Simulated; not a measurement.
# Timings for C3H5F3: BLYP and ωB97X-V

C3H5F3 has 11 atoms, and is taken here with a charge of +1 and with spin multiplicity 2. A run at the ωB97X-V/def2-QZVPD level (552 basis functions) needed 5.8 min, on 4 threads of an Arm Neoverse N1.

Neighbour distances: C–F 1.35 to 1.38 Å, C–C 1.50 to 1.52 Å, C–H 1.09 to 1.10 Å. Single point, run with an electronic-structure code. Settings: def2-QZVPD (552 functions); unrestricted. ωB97X-V took 5.8 min on 4 threads of an Arm Neoverse N1. Result: energy −416.48622 hartree.

Neighbour distances: C–F 1.35 to 1.38 Å, C–C 1.50 to 1.52 Å, C–H 1.09 to 1.10 Å. Single point, run with an electronic-structure code. Settings: aug-pcseg-2 (391 functions); unrestricted. BLYP-D4 took 36 s on 4 threads of an Arm Neoverse V1. Result: energy −416.56038 hartree.

The ωB97X-V/def2-QZVPD run was launched with `dft run input.yaml --threads 4 --pin off --max-ram 10800MiB --backend cpu --events-out ev --progress --plain --runs-dir out`.

Times are wall-clock times, each measured once on a host shared with other jobs, which makes it rough. The program was a development build of December 2026, and later builds may differ in speed. Unless noted, its times include a search for a lower state from other starts. The results hold for the settings shown, and need not be converged.
